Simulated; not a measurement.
# Timings for GeSiN2H6: ωB97X-V and PBE-QIDH

GeSiN2H6 has 10 atoms, and is taken here with a charge of +1 and with spin multiplicity 2. A run at the PBE-QIDH/aug-cc-pVTZ level (339 basis functions) took 2.3 min, on 4 threads of an Arm Neoverse V1.

Neighbour distances include: Ge–Si 2.61 Å, Ge–N 1.85 Å, Si–N 1.73 Å, Ge–H 1.54 Å. Single points, computed with an electronic-structure code. Settings: unrestricted. Hardware for each run: 4 threads of an Arm Neoverse V1.

| Method | Basis | Energy (hartree) | Wall time | Notes |
| --- | --- | --- | --- | --- |
| ωB97X-V | 6-31G* (90 functions) | −2496.71327 | 30 s | scalar-relativistic |
| PBE-QIDH | aug-cc-pVTZ (339 functions) | −2478.46072 | 2.3 min | 16 frozen orbitals; also forces |

No cost ratio is given, since the runs differ in settings.

The PBE-QIDH/aug-cc-pVTZ run was launched with `dft run in.yaml --threads 4 --pin off --events-out ev --progress --plain --max-ram 10444MiB`.

Each time is the wall time of a single run on a host shared with other jobs, which makes it rough. The program was a development build of December 2026, and later builds may differ in speed. Unless noted, its times include a search for a lower state from other starts. The results hold for the settings shown, and need not be converged.
